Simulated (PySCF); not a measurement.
# The cost of calculations on C5H14GeO

C5H14GeO (SMILES CC(C)(C)C[O][GeH3]) has 21 atoms, and is taken here as neutral and with spin multiplicity 1. An NMR calculation at the B3LYP/pcSseg-1 level (213 basis functions) needed 44 s in PySCF, on 1 thread of an Arm Neoverse V1.

Neighbour distances include: Ge–O 1.78 Å, C–O 1.40 Å, C–C 1.53 Å, Ge–H 1.53 to 1.54 Å. NMR calculations, run with PySCF 2.14.0 (with in-house routines). Settings: pcSseg-1 (213 functions); density fitting. Each one ran with 1 thread of an Arm Neoverse V1.
- B3LYP: 44 s; mean C shielding 138.8 ppm, mean H shielding 29.27 ppm, HOMO–LUMO gap 7.66 eV
- PBE0 (also field gradients and fields on a grid): 71 s; mean C shielding 145.1 ppm, mean H shielding 29.17 ppm, HOMO–LUMO gap 8.13 eV

No ratio is drawn from the two times, since the runs differ in settings.

Times are wall-clock times, each measured once on a shared host, where other jobs can slow it. The results hold for the settings shown, and need not be converged.
